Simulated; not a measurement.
# Timings for C6H7B: HF and r²SCAN

C6H7B (SMILES BC=CC(=C)C#C) has 14 atoms, and is taken here as neutral and with spin multiplicity 1. A run at the r²SCAN-D4/def2-SVP level (133 basis functions) finished in 1.6 s, on 2 threads of an Intel Xeon Platinum 8488C (Sapphire Rapids).

Neighbour distances: C–C 1.20 to 1.45 Å, B–C 1.54 Å, C–H 1.05 to 1.09 Å, B–H 1.17 Å. Single points, run with an electronic-structure code. Hardware for each run: 2 threads of an Intel Xeon Platinum 8488C (Sapphire Rapids).
- r²SCAN-D4 (def2-SVP, 133 functions; no search from other starts): 1.6 s; energy −257.21211 hartree, HOMO–LUMO gap 3.27 eV
- HF (STO-3G, 42 functions): 0.24 s; energy −252.69843 hartree

No cost ratio is given, since the runs differ in settings.

The r²SCAN-D4/def2-SVP run was launched with `dft run input.yaml --threads 2 --pin off --max-ram 5220MiB --events-out events.jsonl --progress --plain --runs-dir runs`.

Each time is the wall time of a single run on a host shared with other jobs, which makes it rough. The times of the program are those of a development build of December 2026. Unless noted, its times include a search for a lower state from other starts. Results belong to these settings; their convergence is not shown here.
